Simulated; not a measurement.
# How long does r²SCAN take for GaSnH4F?

GaSnH4F has 7 atoms, and is taken here as neutral and with spin multiplicity 1. A run at the r²SCAN-D4/def2-SVP level (92 basis functions) took 1.6 s, on 2 threads of an Intel Xeon Platinum 8259CL (Cascade Lake).

Neighbour distances: Ga–F 1.85 Å, Sn–H 1.88 to 1.89 Å. No bond of normal length joins GaF, SnH2, H and H, which come within 0.82 Å. Single points, computed with an electronic-structure code. Each one ran with 2 threads of an Intel Xeon Platinum 8259CL (Cascade Lake).
- r²SCAN-D4 (def2-SVP, 92 functions; no search from other starts; core potential): 1.6 s; energy −2241.07692 hartree, HOMO–LUMO gap 2.94 eV
- HF (STO-3G, 54 functions): 5.4 s; energy −7964.33556 hartree

No cost ratio is given, since the runs differ in settings.

The r²SCAN-D4/def2-SVP run was launched with `dft run input.yaml --threads 2 --pin off --max-ram 4350MiB --events-out events.jsonl --progress --plain --runs-dir runs`.

Each time is the wall time of a single run on a shared host, where other jobs can slow it. The times of the program are those of a development build of December 2026. Unless noted, its times include a search for a lower state from other starts. Results belong to these settings; their convergence is not shown here.
